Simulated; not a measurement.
# C3H3F at 6 levels of theory: results, times and hardware

C3H3F has 7 atoms, and is taken here as neutral and with spin multiplicity 1. A run at the CCSD(T)/def2-TZVPP level (166 basis functions) took 26 s, on 2 threads of an Arm Neoverse V2. Every run below took under a minute.

Neighbour distances: C–F 1.30 Å, C–C 1.20 Å, C–H 1.07 to 1.12 Å. No bond of normal length joins C2H2 and CHF, which come within 2.96 Å. Single points, computed with an electronic-structure code. Settings: def2-TZVPP (166 functions). Hardware for each run: 2 threads of an Arm Neoverse V2.
- PBE-D4: 1.0 s; energy −215.57461 hartree
- r²SCAN-D4: 2.1 s; energy −215.70485 hartree
- B3LYP-D4: 1.4 s; energy −215.83980 hartree
- PBE0-D4: 1.4 s; energy −215.57915 hartree, HOMO–LUMO gap 4.46 eV
- ωB97M-V: 4.3 s; energy −215.75575 hartree
- CCSD(T) (4 frozen orbitals): 26 s; energy −215.42516 hartree, correlation energy −0.75382 hartree

With matching settings and hardware, r²SCAN-D4 took about 2.1 times as long as PBE-D4, ωB97M-V about 4.3 times and CCSD(T) about 26 times.

The CCSD(T) run was launched with `dft run in.yaml --threads 2 --pin off --events-out ev --progress --plain --max-ram 4352MiB`.

Times are wall-clock times, each measured once on a host shared with other jobs, which makes it rough. The program was a development build of December 2026, and later builds may differ in speed. Unless noted, its times include a search for a lower state from other starts. Results belong to these settings; their convergence is not shown here.
